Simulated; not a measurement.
# What r²SCAN and CCSD(T) cost for C5H7FO

C5H7FO (SMILES C=CC=C(F)OC) has 14 atoms, and is taken here as neutral and with spin multiplicity 1. A run at the CCSD(T)/def2-SVP level (133 basis functions) needed 52 s, on 2 threads of an Arm Neoverse V1. Every run below took under a minute.

Neighbour distances: C–F 1.33 Å, C–O 1.33 to 1.41 Å, C–C 1.34 to 1.45 Å, C–H 1.09 to 1.10 Å. Single points, computed with an electronic-structure code. Hardware for each run: 2 threads of an Arm Neoverse V1.
- MP2 (def2-TZVPP, 315 functions; 7 frozen orbitals): 16 s; energy −369.10000 hartree, correlation energy −1.29008 hartree
- CCSD(T) (def2-SVP, 133 functions; 7 frozen orbitals): 52 s; energy −368.50005 hartree, correlation energy −1.12026 hartree

No cost ratio is given, since the runs differ in settings.

Another geometry was used too. Neighbour distances: C–F 1.35 Å, C–O 1.34 to 1.42 Å, C–C 1.33 to 1.44 Å, C–H 1.08 to 1.09 Å. Single point, computed with an electronic-structure code. Settings: def2-SVP (133 functions); no search from other starts. r²SCAN-D4 took 2.9 s on 2 threads of an Arm Neoverse V1. Result: energy −369.28017 hartree, HOMO–LUMO gap 4.15 eV.

The CCSD(T)/def2-SVP run was launched with `dft run input.yaml --threads 2 --pin off --max-ram 5220MiB --events-out events.jsonl --progress --plain --runs-dir runs`.

Each time is the wall time of a single run on a host shared with other jobs, which makes it rough. The times of the program are those of a development build of December 2026. Unless noted, its times include a search for a lower state from other starts. Results belong to these settings; their convergence is not shown here.
